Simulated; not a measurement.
# CH4AlClSi: results and run times by method

CH4AlClSi (SMILES Cl[SiH]1[CH2][AlH]1) has 8 atoms, and is taken here as neutral and with spin multiplicity 1. A run at the CCSD(T)/def2-TZVPP level (213 basis functions) finished in 64 s, on 2 threads of an Arm Neoverse V1. Every run below took under five minutes.

Neighbour distances include: Si–Cl 2.07 Å, Al–Si 2.33 Å, Si–C 1.90 Å, Al–C 1.95 Å. Single points, computed with an electronic-structure code. Hardware for each run: 2 threads of an Arm Neoverse V1.

| Method | Basis | Energy (hartree) | Correlation energy (hartree) | HOMO–LUMO gap (eV) | Dipole (D) | Wall time | Notes |
| --- | --- | --- | --- | --- | --- | --- | --- |
| LDA | def2-TZVPP (213 functions) | −1028.59401 | – | 2.30 | – | 1.7 s |  |
| revPBE-D4 | def2-TZVPP (213 functions) | −1032.48525 | – | 2.49 | – | 2.9 s |  |
| B97M-V | def2-TZVPP (213 functions) | −1032.43045 | – | 2.75 | – | 14 s |  |
| r²SCAN-D4 | def2-TZVPP (213 functions) | −1032.56805 | – | 2.86 | 2.27 | 7.0 s | also forces |
| BHLYP-D4 | def2-TZVPP (213 functions) | −1032.65668 | – | 5.90 | – | 4.4 s |  |
| HSE06-D4 | def2-TZVPP (213 functions) | −1032.22105 | – | 3.42 | – | 4.3 s |  |
| PBE0-D4 | def2-TZVPP (213 functions) | −1032.24415 | – | 4.18 | – | 4.3 s |  |
| B2PLYP | def2-TZVPP (213 functions) | −1032.26516 | – | – | – | 7.0 s | 16 frozen orbitals |
| MP2 | def2-QZVPP (387 functions) | −1031.20916 | −0.59736 | – | – | 21 s | 16 frozen orbitals |
| RPA@PBE | def2-TZVPP (213 functions) | −1031.49776 | −0.96835 | – | – | 6.0 s | 16 frozen orbitals |
| CCSD(T) | def2-TZVPP (213 functions) | −1031.20890 | −0.62740 | – | – | 64 s | 16 frozen orbitals |

With matching settings and hardware, B2PLYP/def2-TZVPP took about 4.1 times as long as LDA/def2-TZVPP, RPA@PBE/def2-TZVPP about 3.5 times and CCSD(T)/def2-TZVPP about 37 times. No ratio to LDA/def2-TZVPP is drawn for r²SCAN-D4/def2-TZVPP or MP2/def2-QZVPP, since the runs differ in settings.

The CCSD(T)/def2-TZVPP run was launched with `dft run in.yaml --threads 2 --pin off --events-out ev --progress --plain --max-ram 4352MiB`.

Each time is the wall time of a single run on a shared host, where other jobs can slow it. The times of the program are those of a development build of December 2026. Unless noted, its times include a search for a lower state from other starts. The results hold for the settings shown, and need not be converged.
